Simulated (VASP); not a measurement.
# How long does r²SCAN take for ScHgGe?

The system is a crystal of composition ScHgGe. A run at the r²SCAN level (9 atoms, 4×4×2 k mesh) finished in 18 min in VASP, with 1 MPI rank on an Intel Xeon.

Cell: 9 atoms, space group P-6m2, edges of 4.864, 4.864 and 10.648 Å, angles of 90°, 90° and 60°, 24.24 Å³ per atom. Single points with forces and stress, computed with VASP 6.6.1. Settings: a 4×4×2 k mesh; no spin polarisation.

| Method | Basis | Gap (eV) | Pressure (GPa) | Largest force (eV/Å) | Wall time | Hardware |
| --- | --- | --- | --- | --- | --- | --- |
| RPBE | PAW (Ge_d, Hg, Sc_sv), 500 eV | none | −5.1 | 0.149 | 3.8 min | 1 MPI rank, Intel Xeon Platinum 8559C (Emerald Rapids) |
| r²SCAN | PAW (Ge_d, Hg, Sc_sv), 550 eV | none | −8.6 | 0.148 | 18 min | 1 MPI rank, Intel Xeon |

No cost ratio is given, since the runs differ in hardware and settings. The time of r²SCAN includes a first step with PBE, which took 5.8 min.

Each step of the r²SCAN run was launched with `mpirun -np 1 vasp_std > vasp.out`.

Each time is the wall time of a single run on a shared host, where other jobs can slow it. Results belong to these settings; their convergence is not shown here.
